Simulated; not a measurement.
Al4Sb3 at 9 levels of theory: results, times and hardware

Al4Sb3 has 7 atoms, and is taken here with a charge of +1 and with spin multiplicity 1. A run at the CCSD(T)/def2-SVP level (150 basis functions) took 32 s, on 4 threads of an Arm Neoverse V2, building on an earlier run.

Neighbour distances: Al–Sb 2.66 to 2.73 Å, Al–Al 2.78 Å. Single points, run with an electronic-structure code. Settings: no search from other starts; core potential; started from an earlier run. Each run used 4 threads of an Arm Neoverse V2.

Method     Basis                      Energy (hartree)  Correlation energy (hartree)  HOMO–LUMO gap (eV)  Wall time  Notes
PBE-D4     def2-TZVP (298 functions)  −1689.95099       –                             1.41                5.0 s
revPBE-D4  def2-TZVP (298 functions)  −1690.43388       –                             1.41                4.9 s
r²SCAN-D4  def2-TZVP (298 functions)  −1690.64057       –                             1.49                11 s
BHLYP-D4   def2-TZVP (298 functions)  −1690.25509       –                             3.39                16 s
PBE0-D4    def2-TZVP (298 functions)  −1690.04684       –                             2.42                20 s       also forces
ωB97M-V    def2-TZVP (298 functions)  −1690.26190       –                             5.20                30 s
MP2        def2-TZVP (298 functions)  −1686.71567       −1.34937                      –                   13 s       32 frozen orbitals
RPA@PBE    def2-TZVP (298 functions)  −1687.12498       −1.84722                      –                   16 s       32 frozen orbitals
CCSD(T)    def2-SVP (150 functions)   −1685.66609       −0.66129                      –                   32 s       32 frozen orbitals

No ratio to PBE-D4/def2-TZVP is drawn for the higher levels, because of different settings or a start from an earlier run.

The CCSD(T)/def2-SVP run was launched with:
    dft run in.yaml --threads 4 --pin off --events-out ev --progress --plain --max-ram 4787MiB

Each time is the wall time of a single run on a host shared with other jobs, which makes it rough. The times of the program are those of a development build of December 2026. The results hold for the settings shown, and need not be converged.
